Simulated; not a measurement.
# C24H8ClMnN16 at 6 levels of theory: results, times and hardware

C24H8ClMnN16 has 50 atoms, and is taken here as neutral and with spin multiplicity 5, which need not be its ground state. A run at the B3LYP-D4/def2-SVP level (649 basis functions) took 14 s, on one NVIDIA H100 GPU and 2 threads of an AMD EPYC 7R13 (Zen 3), building on an earlier run. Every run below took under a minute.

Neighbour distances include: Mn–Cl 2.27 Å, Mn–N 1.99 Å, C–N 1.32 to 1.38 Å, C–C 1.41 to 1.46 Å. Single points, run with an electronic-structure code. Settings: unrestricted; no search from other starts; density fitting. Hardware for each run: one NVIDIA H100 GPU and 2 threads of an AMD EPYC 7R13 (Zen 3).

| Method | Basis | Energy (hartree) | Dipole (D) | Wall time | Notes |
| --- | --- | --- | --- | --- | --- |
| LDA | def2-SVP (649 functions) | −3386.26572 | – | 10 s | started from an earlier run |
| BLYP-D4 | def2-SVP (649 functions) | −3404.92258 | – | 10 s | started from an earlier run |
| r²SCAN-D4 | def2-SVP (649 functions) | −3404.21548 | 3.43 | 18 s | started from an earlier run; also forces |
| HF | 6-31G (416 functions) | −3393.03215 | – | 14 s |  |
| B3LYP-D4 | def2-SVP (649 functions) | −3405.32035 | – | 14 s | started from an earlier run |
| PBE0-D4 | def2-SVP (649 functions) | −3402.86807 | – | 20 s | started from an earlier run |

No ratio to LDA/def2-SVP is drawn for r²SCAN-D4/def2-SVP, B3LYP-D4/def2-SVP or PBE0-D4/def2-SVP, because of different settings or a start from an earlier run. ⟨S²⟩ of the unrestricted determinant reaches 9.99, against 6.00 for a pure spin state.

The B3LYP-D4/def2-SVP run was launched with `dft run in.yaml --threads 2 --pin off --events-out ev --progress --plain --max-ram 22528MiB --backend cuda --devices 0, --max-vram 18GiB`.

Each time is the wall time of a single run on a shared host, where other jobs can slow it. Other jobs may have used the GPU too. The times of the program are those of a development build of December 2026. Results belong to these settings; their convergence is not shown here.
